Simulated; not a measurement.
# What PBE and PBE0 cost for C3H5ClGe

C3H5ClGe (SMILES Cl[C]1=C[CH2][GeH2]1) has 10 atoms, and is taken here as neutral and with spin multiplicity 1. A geometry optimisation at the PBE0-D4/def2-TZVP level (208 basis functions) took 17 s, on 4 threads of an AMD EPYC 9R14 (Zen 4).

Neighbour distances at the start include: Ge–C 1.97 to 2.01 Å, C–Cl 1.72 Å, C–C 1.36 to 1.52 Å, Ge–H 1.55 Å. Geometry optimisations, run with an electronic-structure code.

| Method | Basis | Energy (hartree) | Dipole (D) | Wall time | Hardware |
| --- | --- | --- | --- | --- | --- |
| PBE-D4 | def2-SVP (117 functions) | −2653.33341 | 1.55 | 41 s | 1 thread, Intel Xeon at 2.5 GHz (Skylake/Cascade Lake) |
| B3LYP-D4 | def2-SVP (117 functions) | −2654.05668 | 1.68 | 2.2 min | 1 thread, Intel Xeon at 2.5 GHz (Skylake/Cascade Lake) |
| PBE0-D4 | def2-TZVP (208 functions) | −2653.98706 | 1.83 | 17 s | 4 threads, AMD EPYC 9R14 (Zen 4) |

No ratio to PBE-D4/def2-SVP is drawn for B3LYP-D4/def2-SVP or PBE0-D4/def2-TZVP, because of different hardware or settings or possibly different numbers of steps.

The PBE0-D4/def2-TZVP run was launched with `dft run in.yaml --threads 4 --pin off --events-out ev --progress --plain --max-ram 10444MiB`.

Times are wall-clock times, each measured once on a host shared with other jobs, which makes it rough. The times of the program are those of a development build of December 2026. Unless noted, its times include a search for a lower state from other starts. Results belong to these settings; their convergence is not shown here.
